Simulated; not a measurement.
# What PBE and PBE0 cost for C16H32OS

C16H32OS has 50 atoms, and is taken here with a charge of +1 and with spin multiplicity 2. A run at the PBE0-D4/def2-TZVP level (756 basis functions) took 13 s, on one NVIDIA H100 GPU and 2 threads of an AMD EPYC 7R13 (Zen 3). Every run below took under a minute.

Neighbour distances: C–S 1.80 to 1.84 Å, C–O 1.22 Å, C–C 1.52 to 1.54 Å, C–H 1.11 Å. Single points, run with an electronic-structure code. Settings: def2-TZVP (756 functions); unrestricted; no search from other starts; density fitting. Hardware for each run: one NVIDIA H100 GPU and 2 threads of an AMD EPYC 7R13 (Zen 3).

| Method | Energy (hartree) | Wall time | Notes |
| --- | --- | --- | --- |
| PBE-D4 | −1101.28772 | 19 s | started from an earlier run |
| PBE0-D4 | −1101.39781 | 13 s |  |
| ωB97X-V | −1102.10002 | 28 s | started from an earlier run |

No ratio to PBE-D4 is drawn for PBE0-D4 or ωB97X-V, because of different settings or a start from an earlier run.

The PBE0-D4 run was launched with `dft run in.yaml --threads 2 --pin off --events-out ev --progress --plain --max-ram 32768MiB --backend cuda --devices 0, --max-vram 18GiB`.

Times are wall-clock times, each measured once on a shared host, where other jobs can slow it. Other jobs may have used the GPU too. The times of the program are those of a development build of December 2026. Results belong to these settings; their convergence is not shown here.
